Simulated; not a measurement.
# How long does r²SCAN take for La2Te3?

The system is a crystal of composition La2Te3. A run at the r²SCAN level (5 atoms, 6×6×6 k mesh) needed 22 s, on 1 thread of an Intel Xeon 6975P-C (Granite Rapids). Every run below took under a minute.

Starting cell: 5 atoms, space group R-3m, edges of 11.074 Å, angles of 24.5°, 41.17 Å³ per atom. Relaxation of cell and atoms, run with an electronic-structure code. Settings: plane waves to 420 eV with PAW; a 6×6×6 k mesh; no spin polarisation. PBE took 58 s on 1 thread of an Intel Xeon 6975P-C (Granite Rapids). Result: relaxed volume 42.61 Å³/atom, gap 1.45 eV.

Another cell: 5 atoms, space group R-3m, edges of 11.485 Å, angles of 23.6°, 42.61 Å³ per atom. Single point with forces and stress, computed with an electronic-structure code. Settings: plane waves to 500 eV with PAW; a 6×6×6 k mesh; no spin polarisation. r²SCAN took 22 s on 1 thread of an Intel Xeon 6975P-C (Granite Rapids). Result: gap 1.75 eV, pressure 0.0 GPa, largest force 0.078 eV/Å.

The r²SCAN run was launched with `dft run input.yaml --threads 1 --pin off --max-ram 2560MiB --backend cpu --events-out ev --progress --plain --runs-dir out`.

Each time is the wall time of a single run on a shared host, where other jobs can slow it. The program was a development build of December 2026, and later builds may differ in speed. Gaps are read on the k mesh, which can miss the band edges. Results belong to these settings; their convergence is not shown here.
